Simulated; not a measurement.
# How long does PBE0 take for C51H35F3O?

C51H35F3O has 90 atoms, and is taken here with a charge of +1 and with spin multiplicity 2. A run at the PBE0-D4/def2-SVP level (945 basis functions) took 31 s, on one NVIDIA H100 GPU and 4 threads of an AMD EPYC 7R13 (Zen 3). Every run below took under a minute.

Neighbour distances: C–F 1.31 to 1.35 Å, C–O 1.35 to 1.41 Å, C–C 1.35 to 1.48 Å, C–H 1.09 to 1.11 Å. Single points, run with an electronic-structure code. Settings: def2-SVP (945 functions); unrestricted; no search from other starts; density fitting. Each run used one NVIDIA H100 GPU and 4 threads of an AMD EPYC 7R13 (Zen 3).

| Method | Energy (hartree) | Wall time | Notes |
| --- | --- | --- | --- |
| PBE-D4 | −2334.65952 | 15 s | started from an earlier run |
| PBE0-D4 | −2334.80510 | 31 s |  |

No cost ratio is given, since the runs differ in settings.

The PBE0-D4 run was launched with `dft run in.yaml --threads 4 --pin off --events-out ev --progress --plain --max-ram 66560MiB --backend cuda --devices 0, --max-vram 37GiB`.

Times are wall-clock times, each measured once on a shared host, where other jobs can slow it. Other jobs may have used the GPU too. The program was a development build of December 2026, and later builds may differ in speed. The results hold for the settings shown, and need not be converged.
